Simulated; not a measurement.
# What HF and r²SCAN cost for LiGeNH2O

LiGeNH2O has 6 atoms, and is taken here as neutral and with spin multiplicity 1. A run at the r²SCAN-D4/def2-SVP level (79 basis functions) took 3.3 s, on 2 threads of an Intel Xeon at 2.5 GHz (Skylake/Cascade Lake).

Neighbour distances: Ge–O 1.59 Å, Li–O 1.80 Å, Li–N 1.75 Å, N–H 1.01 Å. Single points, computed with an electronic-structure code. Each run used 2 threads of an Intel Xeon at 2.5 GHz (Skylake/Cascade Lake).

| Method | Basis | Energy (hartree) | HOMO–LUMO gap (eV) | Wall time | Notes |
| --- | --- | --- | --- | --- | --- |
| r²SCAN-D4 | def2-SVP (79 functions) | −2215.28123 | 0.27 | 3.3 s | no search from other starts |
| HF | STO-3G (35 functions) | −2187.86535 | – | 1.1 s |  |

No ratio is drawn from the two times, since the runs differ in settings.

The r²SCAN-D4/def2-SVP run was launched with `dft run input.yaml --threads 2 --pin off --max-ram 4350MiB --events-out events.jsonl --progress --plain --runs-dir runs`.

Times are wall-clock times, each measured once on a host shared with other jobs, which makes it rough. The program was a development build of December 2026, and later builds may differ in speed. Unless noted, its times include a search for a lower state from other starts. The results hold for the settings shown, and need not be converged.
